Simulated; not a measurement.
# How long does PBE0 take for C2H2KLi?

C2H2KLi has 6 atoms, and is taken here as neutral and with spin multiplicity 3, which need not be its ground state. A run at the PBE0/def2-TZVPD level (145 basis functions) took 46 s, on 1 thread of an Arm Neoverse V1. Every run below took under a minute.

Neighbour distances include: K–C 2.83 to 3.26 Å, K–Li 3.02 Å, C–C 1.25 Å, Li–C 2.01 Å. Single point, computed with an electronic-structure code. Settings: def2-TZVPD (145 functions); unrestricted. PBE0 took 46 s on 1 thread of an Arm Neoverse V1. Result: energy −684.39175 hartree.

Another geometry was used too. Neighbour distances include: K–C 2.69 to 3.14 Å, K–Li 2.87 Å, C–C 1.21 Å, Li–C 2.07 Å. Single point, run with an electronic-structure code. Settings: def2-SVP (71 functions); unrestricted; no search from other starts. r²SCAN-D4 took 6.9 s on 1 thread of an Arm Neoverse V1. Result: energy −684.40221 hartree.

The PBE0/def2-TZVPD run was launched with `dft run input.yaml --threads 1 --pin off --max-ram 2610MiB --events-out events.jsonl --progress --plain --runs-dir runs`.

Times are wall-clock times, each measured once on a host shared with other jobs, which makes it rough. The times of the program are those of a development build of December 2026. Unless noted, its times include a search for a lower state from other starts. Results belong to these settings; their convergence is not shown here.
